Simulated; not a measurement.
# How long does r²SCAN take for CH5AlNO?

CH5AlNO has 9 atoms, and is taken here with a charge of +1 and with spin multiplicity 1. A run at the r²SCAN-D4/def2-SVP level (85 basis functions) finished in 1.2 s, on 2 threads of an Arm Neoverse V2. Every run below took under ten seconds.

Neighbour distances include: Al–O 1.76 Å, Al–N 1.70 Å, C–O 1.24 Å, Al–H 1.87 Å. No bond of normal length joins CH4AlNO and H, which come within 0.91 Å. Single points, computed with an electronic-structure code. Hardware for each run: 2 threads of an Arm Neoverse V2.

| Method | Basis | Energy (hartree) | Wall time | Notes |
| --- | --- | --- | --- | --- |
| r²SCAN-D4 | def2-SVP (85 functions) | −412.78883 | 1.2 s | no search from other starts |
| HF | STO-3G (29 functions) | −406.52678 | 0.10 s |  |

No ratio is drawn from the two times, since the runs differ in settings.

The r²SCAN-D4/def2-SVP run was launched with `dft run input.yaml --threads 2 --pin off --max-ram 4350MiB --events-out events.jsonl --progress --plain --runs-dir runs`.

Each time is the wall time of a single run on a host shared with other jobs, which makes it rough. The program was a development build of December 2026, and later builds may differ in speed. Unless noted, its times include a search for a lower state from other starts. The results hold for the settings shown, and need not be converged.
